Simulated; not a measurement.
How long does r²SCAN take for GeSi2N2H8?

GeSi2N2H8 (SMILES [NH2][Ge][SiH2]N[SiH3]) has 13 atoms, and is taken here as neutral and with spin multiplicity 1. A run at the r²SCAN-D4/def2-SVP level (136 basis functions) took 3.9 s, on 2 threads of an Arm Neoverse V1. Every run below took under ten seconds.

Neighbour distances include: Ge–Si 2.42 Å, Ge–N 1.80 Å, Si–N 1.72 to 1.75 Å, Si–H 1.46 to 1.49 Å. Single points, computed with an electronic-structure code. Hardware for each run: 2 threads of an Arm Neoverse V1.

Method     Basis                     Energy (hartree)  HOMO–LUMO gap (eV)  Wall time  Notes
r²SCAN-D4  def2-SVP (136 functions)  −2769.68566       2.69                3.9 s      no search from other starts
HF         STO-3G (54 functions)     −2735.12334       –                   0.38 s

No ratio is drawn from the two times, since the runs differ in settings.

The r²SCAN-D4/def2-SVP run was launched with:
    dft run input.yaml --threads 2 --pin off --max-ram 6090MiB --events-out events.jsonl --progress --plain --runs-dir runs

Times are wall-clock times, each measured once on a host shared with other jobs, which makes it rough. The program was a development build of December 2026, and later builds may differ in speed. Unless noted, its times include a search for a lower state from other starts. The results hold for the settings shown, and need not be converged.
